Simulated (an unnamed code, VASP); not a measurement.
# Al31SiP32: results and run times by method

The system is a supercell of composition Al31SiP32 with a charge of +1 per cell. A run at the HSE06 level (64 atoms, 1×1×1 shifted k mesh) finished in 11 s in the unnamed code, on one NVIDIA GB200 GPU and 8 threads of an Arm Neoverse V2.

Cell: 64 atoms, edges of 10.940 Å, angles of 90°, 20.46 Å³ per atom. Single point with forces, populations and analysis of states, computed with the unnamed code. Settings: plane waves to 420 eV with PAW; a 1×1×1 shifted k mesh; no spin polarisation; symmetry off. HSE06 took 11 s on one NVIDIA GB200 GPU and 8 threads of an Arm Neoverse V2. Result: gap 2.87 eV, largest force 0.048 eV/Å.

The cell is the same as above. Single point with forces and stress, computed with VASP 6.6.1. Settings: plane waves to 400 eV with PAW (Al, P, Si); a 1×1×1 shifted k mesh; no spin polarisation; symmetry off. PBEsol result: largest force 0.036 eV/Å.

A busy host probably lengthened the run of PBEsol.

The HSE06 run was launched with `dft run in.yaml --threads 8 --pin off --max-ram 118750MiB --runs-dir r --events-out ev --progress --plain --backend cuda --devices 0, --max-vram 170GiB`.

Times are wall-clock times, each measured once on a shared host, where other jobs can slow it. Other jobs may have used the GPU too. The unnamed code was a development build of December 2026, and later builds may differ in speed. Gaps lie between the cell's highest filled and lowest empty level on the k mesh. The results hold for the settings shown, and need not be converged.
